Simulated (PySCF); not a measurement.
# C5H7FO3 at 3 levels of theory: results, times and hardware

C5H7FO3 (SMILES CC(=O)OC1COC1F) has 16 atoms, and is taken here as neutral and with spin multiplicity 1. An NMR calculation at the B3LYP/6-31++G** level (204 basis functions) needed 54 s in PySCF, on 1 thread of an Arm Neoverse N1. Every run below took under a minute.

Neighbour distances: C–F 1.37 Å, C–O 1.20 to 1.44 Å, C–C 1.50 to 1.54 Å, C–H 1.09 Å. NMR calculations, run with PySCF 2.14.0 (with in-house routines). Settings: density fitting. Each run used 1 thread of an Arm Neoverse N1.
- LDA (cc-pVDZ, 161 functions; also field gradients): 42 s; mean C shielding 106.9 ppm, mean H shielding 27.36 ppm, HOMO–LUMO gap 5.41 eV
- B3LYP (6-31++G**, 204 functions): 54 s; mean C shielding 105.6 ppm, mean H shielding 27.94 ppm, HOMO–LUMO gap 7.71 eV
- PBE0 (pcSseg-1, 188 functions; also field gradients): 42 s; mean C shielding 93.8 ppm, mean H shielding 27.71 ppm, HOMO–LUMO gap 8.37 eV

No ratio to LDA/cc-pVDZ is drawn for B3LYP/6-31++G** or PBE0/pcSseg-1, since the runs differ in settings.

Each time is the wall time of a single run on a host shared with other jobs, which makes it rough. The results hold for the settings shown, and need not be converged.
